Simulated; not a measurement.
# How long does CCSD(T) take for CH4S2Se?

CH4S2Se (SMILES CS[Se]S) has 8 atoms, and is taken here as neutral and with spin multiplicity 1. A run at the CCSD(T)/def2-SVP level (102 basis functions) finished in 7.5 s, on 2 threads of an Intel Xeon at 2.7 GHz. Every run below took under a minute.

Neighbour distances: Se–S 2.20 to 2.22 Å, C–S 1.81 Å, S–H 1.35 Å, C–H 1.09 to 1.10 Å. Single points, run with an electronic-structure code. Each one ran with 2 threads of an Intel Xeon at 2.7 GHz.

| Method | Basis | Energy (hartree) | Correlation energy (hartree) | HOMO–LUMO gap (eV) | Dipole (D) | Wall time | Notes |
| --- | --- | --- | --- | --- | --- | --- | --- |
| PBE0 | def2-TZVPD (222 functions) | −3237.90615 | – | 5.33 | 2.33 | 12 s | also forces |
| MP2 | def2-TZVPP (219 functions) | −3235.95771 | −0.80119 | – | – | 6.3 s | 20 frozen orbitals |
| CCSD(T) | def2-SVP (102 functions) | −3235.23463 | −0.70642 | – | – | 7.5 s | 20 frozen orbitals |

No ratio to PBE0/def2-TZVPD is drawn for MP2/def2-TZVPP or CCSD(T)/def2-SVP, since the runs differ in settings.

Another geometry was used too. Neighbour distances: Se–S 2.17 to 2.20 Å, C–S 1.83 Å, S–H 1.34 Å, C–H 1.08 to 1.09 Å. Single point, computed with an electronic-structure code. Settings: def2-SVP (102 functions); no search from other starts. r²SCAN-D4 took 1.8 s on 2 threads of an Intel Xeon at 2.7 GHz. Result: energy −3237.81125 hartree.

The CCSD(T)/def2-SVP run was launched with `dft run input.yaml --threads 2 --pin off --max-ram 4350MiB --events-out events.jsonl --progress --plain --runs-dir runs`.

Each time is the wall time of a single run on a host shared with other jobs, which makes it rough. The times of the program are those of a development build of December 2026. Unless noted, its times include a search for a lower state from other starts. The results hold for the settings shown, and need not be converged.
